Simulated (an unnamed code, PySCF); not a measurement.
# What r²SCAN and CCSD(T) cost for C2H11BN2Si

C2H11BN2Si (SMILES CB(C)N[SiH2]N) has 17 atoms, and is taken here as neutral and with spin multiplicity 1. A run at the CCSD(T)/def2-SVP level (143 basis functions) finished in 6.6 s in the unnamed code, on 4 threads of an Intel Xeon 6975P-C (Granite Rapids).

Neighbour distances include: Si–N 1.73 to 1.75 Å, B–N 1.42 Å, B–C 1.58 Å, Si–H 1.49 to 1.50 Å. Single points, computed with the unnamed code. Each one ran with 4 threads of an Intel Xeon 6975P-C (Granite Rapids).
- MP2 (def2-TZVPP, 351 functions; 10 frozen orbitals): 4.5 s; energy −505.88697 hartree, correlation energy −1.00743 hartree
- CCSD(T) (def2-SVP, 143 functions; 10 frozen orbitals): 6.6 s; energy −505.43823 hartree, correlation energy −0.91171 hartree

No cost ratio is given, since the runs differ in settings.

Another geometry was used too. Neighbour distances include: Si–N 1.72 to 1.74 Å, B–N 1.40 Å, B–C 1.58 to 1.59 Å, Si–H 1.46 to 1.48 Å. NMR calculation, computed with PySCF 2.14.0 (with in-house routines). Settings: pcSseg-1 (164 functions); density fitting; PBE0. Result: mean C shielding 179.8 ppm, mean H shielding 30.13 ppm, HOMO–LUMO gap 8.16 eV.

Another geometry was used too. Neighbour distances include: Si–N 1.73 to 1.74 Å, B–N 1.40 Å, B–C 1.59 Å, Si–H 1.46 to 1.47 Å. Single point, run with the unnamed code. Settings: def2-SVP (143 functions); no search from other starts. r²SCAN-D4 took 0.86 s on 4 threads of an Intel Xeon 6975P-C (Granite Rapids). Result: energy −506.37771 hartree.

The CCSD(T)/def2-SVP run was launched with `dft run input.yaml --threads 4 --pin off --max-ram 7830MiB --events-out events.jsonl --progress --plain --runs-dir runs`.

Times are wall-clock times, each measured once on a host shared with other jobs, which makes it rough. The times of the unnamed code are those of a development build of December 2026. Unless noted, its times include a search for a lower state from other starts. Results belong to these settings; their convergence is not shown here.
